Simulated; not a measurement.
# What HF and r²SCAN cost for Si2NH4ClF2

Si2NH4ClF2 (SMILES N[Si](F)(F)[SiH2]Cl) has 10 atoms, and is taken here as neutral and with spin multiplicity 1. A run at the r²SCAN-D4/def2-SVP level (116 basis functions) took 2.9 s, on 2 threads of an Arm Neoverse V2. Every run below took under ten seconds.

Neighbour distances include: Si–Cl 2.02 Å, Si–Si 2.28 Å, Si–F 1.60 to 1.61 Å, Si–N 1.70 Å. Single points, computed with an electronic-structure code. Each run used 2 threads of an Arm Neoverse V2.

| Method | Basis | Energy (hartree) | HOMO–LUMO gap (eV) | Wall time | Notes |
| --- | --- | --- | --- | --- | --- |
| r²SCAN-D4 | def2-SVP (116 functions) | −1295.50808 | 5.56 | 2.9 s | no search from other starts |
| HF | STO-3G (46 functions) | −1278.06287 | – | 0.22 s |  |

No cost ratio is given, since the runs differ in settings.

The r²SCAN-D4/def2-SVP run was launched with `dft run input.yaml --threads 2 --pin off --max-ram 4350MiB --events-out events.jsonl --progress --plain --runs-dir runs`.

Each time is the wall time of a single run on a host shared with other jobs, which makes it rough. The program was a development build of December 2026, and later builds may differ in speed. Unless noted, its times include a search for a lower state from other starts. Results belong to these settings; their convergence is not shown here.
